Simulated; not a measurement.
# The cost of calculations on KBa7Sn8O24

The system is a supercell of composition KBa7Sn8O24. A run at the r²SCAN level (40 atoms, 1×1×1 shifted k mesh) took 2.3 min, on 2 threads of an AMD EPYC 7R13 (Zen 3). Every run below took under five minutes.

Starting cell: 40 atoms, edges of 8.244 Å, angles of 90°, 14.01 Å³ per atom. Relaxation of the atoms, computed with an electronic-structure code. Further output: populations. Settings: plane waves to 420 eV with PAW; a 1×1×1 shifted k mesh; spin-polarised; symmetry off. PBEsol took 46 s on one NVIDIA H100 GPU and 2 threads of an AMD EPYC 7R13 (Zen 3). Result: gap 0.04 eV, net moment 1.00 μB.

Cell: 40 atoms, edges of 8.244 Å, angles of 90°, 14.01 Å³ per atom. Its atoms' positions may differ from those above. Single point with forces, populations and analysis of states, run with an electronic-structure code. Settings: plane waves to 500 eV with PAW; a 1×1×1 shifted k mesh; spin-polarised; symmetry off. r²SCAN took 2.3 min on 2 threads of an AMD EPYC 7R13 (Zen 3). Result: gap 0.05 eV, largest force 0.081 eV/Å, net moment 1.00 μB.

The r²SCAN run was launched with `dft run in.yaml --threads 2 --pin off --max-ram 30400MiB --runs-dir r --events-out ev --progress --plain`.

Times are wall-clock times, each measured once on a shared host, where other jobs can slow it. Other jobs may have used the GPU too. The times of the program are those of a development build of December 2026. With spin, its times can include a search for a lower state. Gaps lie between the cell's highest filled and lowest empty level on the k mesh. The 1×1×1 mesh is coarse, and a denser one would cost more. Results belong to these settings; their convergence is not shown here.
